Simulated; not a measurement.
# The cost of calculations on Ga4

Ga4 has 4 atoms, and is taken here with a charge of +1 and with spin multiplicity 2. A run at the CCSD(T)/def2-SVP level (128 basis functions) finished in 73 s, on 4 threads of an Arm Neoverse V2, building on an earlier run. Every run below took under five minutes.

Neighbour distances: Ga–Ga 2.87 Å. Single points, run with an electronic-structure code. Settings: unrestricted; no search from other starts. Each one ran with 4 threads of an Arm Neoverse V2.

| Method | Basis | Energy (hartree) | Correlation energy (hartree) | Wall time | Notes |
| --- | --- | --- | --- | --- | --- |
| PBE-D4 | def2-TZVP (192 functions) | −7698.04902 | – | 7.5 s | started from an earlier run |
| r²SCAN-D4 | def2-TZVP (192 functions) | −7699.13293 | – | 30 s | started from an earlier run |
| HF | 6-31G (108 functions) | −7691.46451 | – | 8.5 s |  |
| B3LYP-D4 | 6-31G (108 functions) | −7698.01116 | – | 9.0 s |  |
| BHLYP-D4 | def2-TZVP (192 functions) | −7699.09918 | – | 19 s | started from an earlier run |
| PBE0-D4 | def2-TZVP (192 functions) | −7698.18000 | – | 16 s | started from an earlier run |
| MP2 | def2-TZVP (192 functions) | −7693.55005 | −0.77044 | 30 s | 36 frozen orbitals; started from an earlier run |
| RPA@PBE | def2-TZVP (192 functions) | −7693.89138 | −1.20793 | 8.0 s | 36 frozen orbitals; started from an earlier run |
| CCSD(T) | def2-SVP (128 functions) | −7692.55796 | −0.77859 | 73 s | 36 frozen orbitals; started from an earlier run |

On like hardware and at like settings, B3LYP-D4/6-31G took about 1.1 times as long as HF/6-31G. No ratio to HF/6-31G is drawn for the other higher levels, since the runs differ in settings. ⟨S²⟩ of the unrestricted determinant reaches 1.59, against 0.75 for a pure spin state. The T1 diagnostic reaches 0.070, so coupled cluster is less dependable here than usual.

The CCSD(T)/def2-SVP run was launched with `dft run in.yaml --threads 4 --pin off --events-out ev --progress --plain --max-ram 4787MiB`.

Times are wall-clock times, each measured once on a shared host, where other jobs can slow it. The program was a development build of December 2026, and later builds may differ in speed. Results belong to these settings; their convergence is not shown here.
